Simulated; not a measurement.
# AlH3OClF at 2 levels of theory: results, times and hardware

AlH3OClF has 7 atoms, and is taken here as neutral and with spin multiplicity 1. A geometry optimisation at the PBE0-D4/cc-pVDZ level (79 basis functions) finished in 24 s, on 2 threads of an Intel Xeon Platinum 8259CL (Cascade Lake). Every run below took under a minute.

Neighbour distances at the start include: Al–Cl 2.21 Å, Al–O 1.72 Å, Al–H 1.57 Å, F–H 0.93 Å. No bond of normal length joins AlH2OCl and HF, which come within 2.57 Å. Geometry optimisation, run with an electronic-structure code. Settings: cc-pVDZ (79 functions). PBE0-D4 took 24 s on 2 threads of an Intel Xeon Platinum 8259CL (Cascade Lake). Result: energy −879.20096 hartree, dipole 1.86 D.

Neighbour distances at the start include: Al–Cl 2.09 Å, Al–O 1.69 Å, Al–H 1.57 Å, F–H 0.93 Å. No bond of normal length joins AlH2OCl and HF, which come within 1.86 Å. Geometry optimisation, run with an electronic-structure code. Settings: def2-SVP (79 functions). r²SCAN took 45 s on 2 threads of an Arm Neoverse V1. Result: energy −879.13504 hartree, dipole 4.53 D.

The PBE0-D4/cc-pVDZ run was launched with `dft run input.yaml --threads 2 --pin off --max-ram 3072MiB --backend cpu --events-out ev --progress --plain --runs-dir out`.

Each time is the wall time of a single run on a shared host, where other jobs can slow it. The program was a development build of December 2026, and later builds may differ in speed. Unless noted, its times include a search for a lower state from other starts. Results belong to these settings; their convergence is not shown here.
